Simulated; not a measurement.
# C48H26S2: results and run times by method

C48H26S2 (SMILES SC#Cc1ccc(C#Cc2ccc(C#Cc3ccc(C#Cc4ccc(C#Cc5ccc(C#Cc6ccc(S)cc6)cc5)cc4)cc3)cc2)cc1) has 76 atoms, and is taken here as neutral and with spin multiplicity 1. A run at the PBE0-D4/def2-SVP level (838 basis functions) needed 5.5 s, on one NVIDIA H100 GPU and 4 threads of an AMD EPYC 7R13 (Zen 3), building on an earlier run. Every run below took under ten seconds.

Neighbour distances: C–S 1.69 to 1.77 Å, C–C 1.23 to 1.42 Å, S–H 1.36 to 1.37 Å, C–H 1.10 Å. Single points, run with an electronic-structure code. Settings: def2-SVP (838 functions); no search from other starts; density fitting; started from an earlier run. Hardware for each run: one NVIDIA H100 GPU and 4 threads of an AMD EPYC 7R13 (Zen 3).
- PBE-D4 (also forces): 9.0 s; energy −2636.73342 hartree, HOMO–LUMO gap 1.83 eV, dipole 1.36 D
- r²SCAN-D4: 6.5 s; energy −2638.17188 hartree, HOMO–LUMO gap 1.99 eV
- PBE0-D4: 5.5 s; energy −2636.90538 hartree, HOMO–LUMO gap 3.17 eV

No ratio to PBE-D4 is drawn for r²SCAN-D4 or PBE0-D4, since the runs differ in settings.

The PBE0-D4 run was launched with `dft run in.yaml --threads 4 --pin off --events-out ev --progress --plain --max-ram 41984MiB --backend cuda --devices 0, --max-vram 37GiB`.

Each time is the wall time of a single run on a host shared with other jobs, which makes it rough. Other jobs may have used the GPU too. The times of the program are those of a development build of December 2026. Results belong to these settings; their convergence is not shown here.
